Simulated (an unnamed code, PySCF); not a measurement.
# C2H10Si2: results and run times by method

C2H10Si2 (SMILES C[SiH2]C[SiH3]) has 14 atoms, and is taken here as neutral and with spin multiplicity 1. A run at the CCSD(T)/def2-TZVPP level (286 basis functions) took 3.2 min in the unnamed code, on 4 threads of an Arm Neoverse V1.

Neighbour distances: Si–C 1.87 Å, Si–H 1.49 Å, C–H 1.09 to 1.10 Å. Single points, run with the unnamed code. Each run used 4 threads of an Arm Neoverse V1.

| Method | Basis | Energy (hartree) | Correlation energy (hartree) | HOMO–LUMO gap (eV) | Dipole (D) | Wall time | Notes |
| --- | --- | --- | --- | --- | --- | --- | --- |
| LDA | def2-TZVPP (286 functions) | −658.13520 | – | 6.86 | – | 1.6 s |  |
| BLYP-D4 | def2-TZVPP (286 functions) | −661.22675 | – | 6.94 | – | 2.8 s |  |
| B97M-V | def2-TZVPP (286 functions) | −661.13291 | – | 7.50 | – | 12 s |  |
| r²SCAN-D4 | def2-TZVPP (286 functions) | −661.17150 | – | 7.74 | 1.54 | 6.5 s | also forces |
| HSE06-D4 | def2-TZVPP (286 functions) | −660.91466 | – | 8.24 | – | 4.2 s |  |
| PBE0-D4 | def2-TZVPP (286 functions) | −660.93456 | – | 9.01 | – | 3.7 s |  |
| r²SCANh-D4 | def2-TZVPP (286 functions) | −661.16713 | – | 8.45 | – | 7.0 s |  |
| B2PLYP | def2-TZVPP (286 functions) | −660.94902 | – | – | – | 6.5 s | 12 frozen orbitals |
| MP2 | def2-QZVPP (554 functions) | −660.17328 | −0.65803 | – | – | 30 s | 12 frozen orbitals |
| RPA@PBE | def2-TZVPP (286 functions) | −660.57918 | −1.13799 | – | – | 6.5 s | 12 frozen orbitals |
| CCSD(T) | def2-TZVPP (286 functions) | −660.20141 | −0.70830 | – | – | 3.2 min | 12 frozen orbitals |

On like hardware and at like settings, B2PLYP/def2-TZVPP took about 4.1 times as long as LDA/def2-TZVPP, RPA@PBE/def2-TZVPP about 4.1 times and CCSD(T)/def2-TZVPP about 120 times. No ratio to LDA/def2-TZVPP is drawn for r²SCAN-D4/def2-TZVPP or MP2/def2-QZVPP, since the runs differ in settings.

Another geometry was used too. Neighbour distances: Si–C 1.88 to 1.89 Å, Si–H 1.50 Å, C–H 1.10 Å. NMR calculations, computed with PySCF 2.14.0 (with in-house routines). Settings: pcSseg-2 (298 functions); density fitting. Hardware for each run: 1 thread of an Arm Neoverse V1.

| Method | Mean C shielding (ppm) | Mean H shielding (ppm) | HOMO–LUMO gap (eV) |
| --- | --- | --- | --- |
| PBE | 188.1 | 28.99 | 6.86 |
| PBE0 | 193.1 | 29.13 | 8.85 |

The CCSD(T)/def2-TZVPP run was launched with `dft run in.yaml --threads 4 --pin off --events-out ev --progress --plain --max-ram 10444MiB`.

Each time is the wall time of a single run on a host shared with other jobs, which makes it rough. The unnamed code was a development build of December 2026, and later builds may differ in speed. Unless noted, its times include a search for a lower state from other starts. The results hold for the settings shown, and need not be converged.
